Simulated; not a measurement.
Timings for ZrGe: PBE and r²SCAN

The system is a crystal of composition ZrGe. A run at the r²SCAN level (8 atoms, 6×8×6 k mesh) took 83 s, on 1 thread of an AMD EPYC 7R43 (Zen 3). Every run below took under five minutes.

Cell: 8 atoms, space group Pnma, edges of 7.109, 3.937 and 5.429 Å, angles of 90°, 18.99 Å³ per atom. Single points with forces and stress, run with an electronic-structure code. Settings: a 6×8×6 k mesh; no spin polarisation. Hardware for each run: 1 thread of an AMD EPYC 7R43 (Zen 3).

Method  Basis        Gap (eV)  Pressure (GPa)  Largest force (eV/Å)  Wall time  Notes
PBE     PAW, 420 eV  none      0.0             0.008                 4.0 min    also bands on a path, DOS, Bader charges and populations
r²SCAN  PAW, 500 eV  none      −1.3            0.038                 83 s

No cost ratio is given, since the runs differ in settings.

The r²SCAN run was launched with:
    dft run input.yaml --threads 1 --pin off --max-ram 2560MiB --backend cpu --events-out ev --progress --plain --runs-dir out

Each time is the wall time of a single run on a shared host, where other jobs can slow it. The program was a development build of December 2026, and later builds may differ in speed. Results belong to these settings; their convergence is not shown here.
